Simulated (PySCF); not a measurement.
# Timings for ErH8O4: BP86, CAM-B3LYP and more

ErH8O4 has 13 atoms, and is taken here with a charge of +3 and with spin multiplicity 1. A run at the CAM-B3LYP level (129 basis functions) finished in 18 s in PySCF, on 2 threads of an Arm Neoverse N1, building on an earlier run. Every run below took under a minute.

Neighbour distances: Er–O 2.26 Å, O–H 0.99 Å. Single points with forces, computed with PySCF 2.14.0. Settings: Er lcecp-1-SVP with ECP57, O def2-SVP, H def2-SVP (129 functions); density fitting; 11 f electrons in the core, outside the multiplicity; started from an earlier run. Hardware for each run: 2 threads of an Arm Neoverse N1.
- BP86: 14 s; energy −342.81004 hartree, HOMO–LUMO gap 6.49 eV
- r²SCAN: 22 s; energy −342.62006 hartree, HOMO–LUMO gap 7.27 eV
- CAM-B3LYP: 18 s; energy −342.62756 hartree, HOMO–LUMO gap 12.05 eV
- ωB97X: 18 s; energy −342.69308 hartree, HOMO–LUMO gap 14.24 eV

No ratio to BP86 is drawn for r²SCAN, CAM-B3LYP or ωB97X, because of a start from an earlier run.

The CAM-B3LYP run was launched with `OMP_NUM_THREADS=2 python run.py`.

Each time is the wall time of a single run on a shared host, where other jobs can slow it. The results hold for the settings shown, and need not be converged.
